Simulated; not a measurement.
# The cost of calculations on TiH2OClF3

TiH2OClF3 has 8 atoms, and is taken here as neutral and with spin multiplicity 1. A geometry optimisation at the B3LYP/def2-SVP level (115 basis functions) finished in 96 s, on 2 threads of an Arm Neoverse V2. Every run below took under five minutes.

Neighbour distances at the start: Ti–F 1.72 to 1.73 Å, Ti–O 2.13 Å, Cl–H 1.31 Å, O–H 0.97 Å. No bond of normal length joins TiHOF3 and HCl, which come within 2.26 Å. Geometry optimisation, run with an electronic-structure code. Settings: def2-SVP (115 functions). B3LYP took 96 s on 2 threads of an Arm Neoverse V2. Result: energy −1685.38527 hartree, dipole 3.38 D.

Neighbour distances at the start: Ti–F 1.75 to 1.81 Å, Ti–O 1.77 Å, Cl–H 1.34 Å, O–H 0.97 Å. No bond of normal length joins TiHOF3 and HCl, which come within 2.12 Å. Geometry optimisation, computed with an electronic-structure code. Settings: def2-SVP (115 functions). PBE took 44 s on 4 threads of an AMD EPYC 7571. Result: energy −1684.60645 hartree, dipole 3.24 D.

The B3LYP run was launched with `dft run input.yaml --threads 2 --pin off --max-ram 3072MiB --backend cpu --events-out ev --progress --plain --runs-dir out`.

Times are wall-clock times, each measured once on a host shared with other jobs, which makes it rough. The program was a development build of December 2026, and later builds may differ in speed. Unless noted, its times include a search for a lower state from other starts. The results hold for the settings shown, and need not be converged.
